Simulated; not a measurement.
# Timings for MoPtGe4: PBE and r²SCAN

The system is a crystal of composition MoPtGe4. A run at the r²SCAN level (6 atoms, 8×8×8 k mesh) took 53 s, on 1 thread of an Intel Xeon at 2.7 GHz.

Cell: 6 atoms, space group I422, edges of 5.107 Å, angles of 108.2°, 108.2° and 112°, 17.06 Å³ per atom. Single points with forces and stress, run with an electronic-structure code. Settings: an 8×8×8 k mesh; no spin polarisation. Each run used 1 thread of an Intel Xeon at 2.7 GHz.

| Method | Basis | Gap (eV) | Pressure (GPa) | Largest force (eV/Å) | Wall time | Notes |
| --- | --- | --- | --- | --- | --- | --- |
| PBE | PAW, 420 eV | none | 0.0 | 0.001 | 2.7 min | also bands on a path, DOS, Bader charges, populations and fields on a grid |
| r²SCAN | PAW, 500 eV | none | −3.2 | 0.069 | 53 s |  |

No cost ratio is given, since the runs differ in settings.

The r²SCAN run was launched with `dft run input.yaml --threads 1 --pin off --max-ram 2560MiB --backend cpu --events-out ev --progress --plain --runs-dir out`.

Each time is the wall time of a single run on a host shared with other jobs, which makes it rough. The times of the program are those of a development build of December 2026. The results hold for the settings shown, and need not be converged.
